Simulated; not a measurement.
# Timings for C5: PBE, CCSD(T) and more

C5 has 5 atoms, and is taken here with a charge of +1 and with spin multiplicity 4, which need not be its ground state. A run at the CCSD(T)/def2-TZVPP level (155 basis functions) needed 48 s, on 4 threads of an Arm Neoverse V2, building on an earlier run.

Neighbour distances: C–C 1.26 to 1.31 Å. Single points, run with an electronic-structure code. Settings: unrestricted; no search from other starts; started from an earlier run. Hardware for each run: 4 threads of an Arm Neoverse V2.

| Method | Basis | Energy (hartree) | Correlation energy (hartree) | Wall time | Notes |
| --- | --- | --- | --- | --- | --- |
| PBE-D4 | def2-TZVP (155 functions) | −189.59119 | – | 4.7 s |  |
| revPBE-D4 | def2-TZVP (155 functions) | −189.80362 | – | 2.8 s |  |
| B97M-V | def2-TZVP (155 functions) | −189.83574 | – | 25 s |  |
| r²SCAN-D4 | def2-TZVP (155 functions) | −189.72666 | – | 32 s |  |
| HF | def2-TZVP (155 functions) | −188.74715 | – | 2.9 s |  |
| PBE0-D4 | def2-TZVP (155 functions) | −189.58412 | – | 6.5 s |  |
| B2PLYP | def2-TZVP (155 functions) | −189.65481 | – | 18 s | 5 frozen orbitals |
| MP2 | def2-TZVP (155 functions) | −189.27201 | −0.52486 | 3.9 s | 5 frozen orbitals |
| RPA@PBE | def2-TZVP (155 functions) | −189.67526 | −1.01691 | 13 s | 5 frozen orbitals |
| CCSD(T) | def2-TZVPP (155 functions) | −189.38690 | −0.63975 | 48 s | 5 frozen orbitals |

No ratio to PBE-D4/def2-TZVP is drawn for the higher levels, because of different settings or a start from an earlier run. ⟨S²⟩ of the unrestricted determinant reaches 4.84, against 3.75 for a pure spin state. The T1 diagnostic reaches 0.076, so coupled cluster is less dependable here than usual.

The CCSD(T)/def2-TZVPP run was launched with `dft run in.yaml --threads 4 --pin off --events-out ev --progress --plain --max-ram 3916MiB`.

Each time is the wall time of a single run on a shared host, where other jobs can slow it. The program was a development build of December 2026, and later builds may differ in speed. The results hold for the settings shown, and need not be converged.
